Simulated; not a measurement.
# Timings for AlSnSiH6: HF and r²SCAN

AlSnSiH6 has 9 atoms, and is taken here as neutral and with spin multiplicity 2. A run at the r²SCAN-D4/def2-SVP level (92 basis functions) took 3.9 s, on 2 threads of an Arm Neoverse V2.

Neighbour distances include: Al–Sn 2.63 Å, Al–Si 2.44 Å, Sn–H 1.83 to 2.11 Å, Si–H 1.48 Å. Single points, run with an electronic-structure code. Settings: unrestricted. Each run used 2 threads of an Arm Neoverse V2.
- r²SCAN-D4 (def2-SVP, 92 functions; no search from other starts; core potential): 3.9 s; energy −749.61888 hartree
- HF (STO-3G, 51 functions): 0.68 s; energy −6491.28700 hartree

No ratio is drawn from the two times, since the runs differ in settings.

The r²SCAN-D4/def2-SVP run was launched with `dft run input.yaml --threads 2 --pin off --max-ram 4350MiB --events-out events.jsonl --progress --plain --runs-dir runs`.

Times are wall-clock times, each measured once on a host shared with other jobs, which makes it rough. The program was a development build of December 2026, and later builds may differ in speed. Unless noted, its times include a search for a lower state from other starts. Results belong to these settings; their convergence is not shown here.
